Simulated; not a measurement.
SrMg6Zr: results and run times by method

The system is a crystal of composition SrMg6Zr. A relaxation of cell and atoms at the r²SCAN level (8 atoms, 8×6×6 k mesh) took 6.3 min, on 1 thread of a virtual AMD Turin (Zen 5).

Starting cell: 8 atoms, space group Amm2, edges of 4.756, 6.586 and 6.586 Å, angles of 88.9°, 90° and 90°, 25.78 Å³ per atom. Relaxations of cell and atoms, computed with an electronic-structure code. Settings: an 8×6×6 k mesh; no spin polarisation.

Method  Basis        Relaxed volume (Å³/atom)  Gap (eV)  Wall time  Hardware                                             Notes
PBE     PAW, 420 eV  25.73                     none      4.5 min    1 thread, Intel Xeon Platinum 8259CL (Cascade Lake)
r²SCAN  PAW, 500 eV  25.60                     none      6.3 min    1 thread, virtual AMD Turin (Zen 5)                  also fields on a grid

No cost ratio is given, since the runs differ in hardware and settings.

The r²SCAN run was launched with:
    dft run input.yaml --threads 1 --pin off --max-ram 3072MiB --backend cpu --events-out ev --progress --plain --runs-dir out

Times are wall-clock times, each measured once on a host shared with other jobs, which makes it rough. The times of the program are those of a development build of December 2026. Results belong to these settings; their convergence is not shown here.
